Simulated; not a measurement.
# C4H8OS2Si: results and run times by method

C4H8OS2Si (SMILES C[SiH]1SCC(C=O)S1) has 16 atoms, and is taken here as neutral and with spin multiplicity 1. A run at the CCSD(T)/def2-SVP level (164 basis functions) finished in 41 s, on 4 threads of an Arm Neoverse V2. Every run below took under a minute.

Neighbour distances include: Si–S 2.16 to 2.17 Å, C–S 1.82 to 1.83 Å, Si–C 1.86 Å, C–O 1.20 Å. Single points, run with an electronic-structure code. Hardware for each run: 4 threads of an Arm Neoverse V2.

| Method | Basis | Energy (hartree) | Correlation energy (hartree) | Wall time | Notes |
| --- | --- | --- | --- | --- | --- |
| MP2 | def2-TZVPP (393 functions) | −1316.53159 | −1.36573 | 12 s | 20 frozen orbitals |
| CCSD(T) | def2-SVP (164 functions) | −1315.72114 | −1.19939 | 41 s | 20 frozen orbitals |

No ratio is drawn from the two times, since the runs differ in settings.

Another geometry was used too. Neighbour distances include: Si–S 2.16 Å, C–S 1.82 Å, Si–C 1.89 Å, C–O 1.19 Å. Single point, run with an electronic-structure code. Settings: def2-SVP (164 functions); no search from other starts. r²SCAN-D4 took 2.3 s on 4 threads of an Arm Neoverse V2. Result: energy −1317.67747 hartree.

The CCSD(T)/def2-SVP run was launched with `dft run input.yaml --threads 4 --pin off --max-ram 7830MiB --events-out events.jsonl --progress --plain --runs-dir runs`.

Times are wall-clock times, each measured once on a host shared with other jobs, which makes it rough. The program was a development build of December 2026, and later builds may differ in speed. Unless noted, its times include a search for a lower state from other starts. The results hold for the settings shown, and need not be converged.
